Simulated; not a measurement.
Timings for TiSiH2: PBE, CCSDT(Q) and more

TiSiH2 has 4 atoms, and is taken here as neutral and with spin multiplicity 5, which need not be its ground state. A run at the CCSDT(Q)/def2-SVP level (59 basis functions) needed 2.4 min, on 1 thread of an Arm Neoverse V2.

Neighbour distances: Ti–Si 2.52 Å, Si–H 1.50 Å. Single points, run with an electronic-structure code. Settings: def2-SVP (59 functions); unrestricted. Each one ran with 1 thread of an Arm Neoverse V2.

Method    Energy (hartree)  Correlation energy (hartree)  Dipole (D)  Wall time  Notes
PBE       −1139.43393       –                             –           29 s
r²SCAN    −1139.76061       –                             3.41        91 s       also forces
HF        −1138.25814       –                             –           7.5 s
B3LYP     −1139.85233       –                             –           11 s
r²SCANh   −1139.75192       –                             –           24 s
ωB97X-V   −1139.63185       –                             –           37 s
B2PLYP    −1139.42290       –                             –           16 s       14 frozen orbitals
RPA@PBE   −1138.51894       −0.32035                      –           32 s       14 frozen orbitals
CCSD(T)   −1138.40765       −0.14951                      –           1.8 s      14 frozen orbitals; no search from other starts
CCSDT(Q)  −1138.40958       −0.15144                      –           2.4 min    14 frozen orbitals

No ratio to PBE is drawn for the higher levels, because of different settings or searches for a lower state. The T1 diagnostic reaches 0.051, so coupled cluster is less dependable here than usual.

The CCSDT(Q) run was launched with:
    dft run in.yaml --threads 1 --pin off --events-out ev --progress --plain --max-ram 2393MiB

Each time is the wall time of a single run on a host shared with other jobs, which makes it rough. The times of the program are those of a development build of December 2026. Unless noted, its times include a search for a lower state from other starts. The results hold for the settings shown, and need not be converged.
